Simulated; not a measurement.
# C2H4N: results and run times by method

C2H4N (SMILES [CH-]=NC) has 7 atoms, and is taken here with a charge of −1 and with spin multiplicity 1. A run at the CCSD(T)/def2-TZVPPD level (179 basis functions) needed 37 s, on 2 threads of an Arm Neoverse V1. Every run below took under a minute.

Neighbour distances: C–N 1.29 to 1.45 Å, C–H 1.10 to 1.13 Å. Single points, computed with an electronic-structure code. Settings: def2-TZVPPD (179 functions). Each one ran with 2 threads of an Arm Neoverse V1.
- PBE-D4: 1.6 s; energy −133.17793 hartree
- r²SCAN-D4: 3.3 s; energy −133.26046 hartree
- B3LYP-D4: 2.1 s; energy −133.35951 hartree
- PBE0-D4: 1.9 s; energy −133.18102 hartree, HOMO–LUMO gap 3.29 eV
- ωB97M-V: 7.5 s; energy −133.28275 hartree
- CCSD(T) (3 frozen orbitals): 37 s; energy −133.06402 hartree, correlation energy −0.60667 hartree

On like hardware and at like settings, r²SCAN-D4 took about 2.0 times as long as PBE-D4, ωB97M-V about 4.6 times and CCSD(T) about 22 times. The highest filled level lies above zero in at least one run, where the extra charge is then held only by the finite basis.

The CCSD(T) run was launched with `dft run in.yaml --threads 2 --pin off --events-out ev --progress --plain --max-ram 4352MiB`.

Times are wall-clock times, each measured once on a host shared with other jobs, which makes it rough. The times of the program are those of a development build of December 2026. Unless noted, its times include a search for a lower state from other starts. Results belong to these settings; their convergence is not shown here.
